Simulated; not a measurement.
C3H4Ga at 4 levels of theory: results, times and hardware

C3H4Ga (SMILES [CH2][CH][CH][Ga]) has 8 atoms, and is taken here as neutral and with spin multiplicity 2. A run at the CCSD(T)/def2-SVP level (94 basis functions) finished in 42 s, on 2 threads of an Intel Xeon at 2.5 GHz (Skylake/Cascade Lake). Every run below took under five minutes.

Neighbour distances: Ga–C 2.04 Å, C–C 1.38 to 1.40 Å, C–H 1.09 to 1.10 Å. Single points, run with an electronic-structure code. Settings: unrestricted. Each one ran with 2 threads of an Intel Xeon at 2.5 GHz (Skylake/Cascade Lake).

Method   Basis                       Energy (hartree)  Correlation energy (hartree)  Dipole (D)  Wall time  Notes
PBE0     def2-TZVPD (201 functions)  −2041.13812       –                             0.80        22 s       also forces
MP2      def2-TZVPP (197 functions)  −2039.81103       −0.64508                      –           83 s       12 frozen orbitals
CCSD(T)  def2-SVP (94 functions)     −2039.40647       −0.61619                      –           42 s       12 frozen orbitals

No ratio to PBE0/def2-TZVPD is drawn for MP2/def2-TZVPP or CCSD(T)/def2-SVP, since the runs differ in settings. ⟨S²⟩ of the unrestricted determinant reaches 0.96, against 0.75 for a pure spin state.

Another geometry was used too. Neighbour distances: Ga–C 2.13 Å, C–C 1.37 to 1.40 Å, C–H 1.08 to 1.10 Å. Single point, run with an electronic-structure code. Settings: def2-SVP (94 functions); unrestricted; no search from other starts. r²SCAN-D4 took 5.1 s on 2 threads of an Intel Xeon at 2.5 GHz (Skylake/Cascade Lake). Result: energy −2041.07776 hartree.

The CCSD(T)/def2-SVP run was launched with:
    dft run input.yaml --threads 2 --pin off --max-ram 4350MiB --events-out events.jsonl --progress --plain --runs-dir runs

Times are wall-clock times, each measured once on a host shared with other jobs, which makes it rough. The program was a development build of December 2026, and later builds may differ in speed. Unless noted, its times include a search for a lower state from other starts. The results hold for the settings shown, and need not be converged.
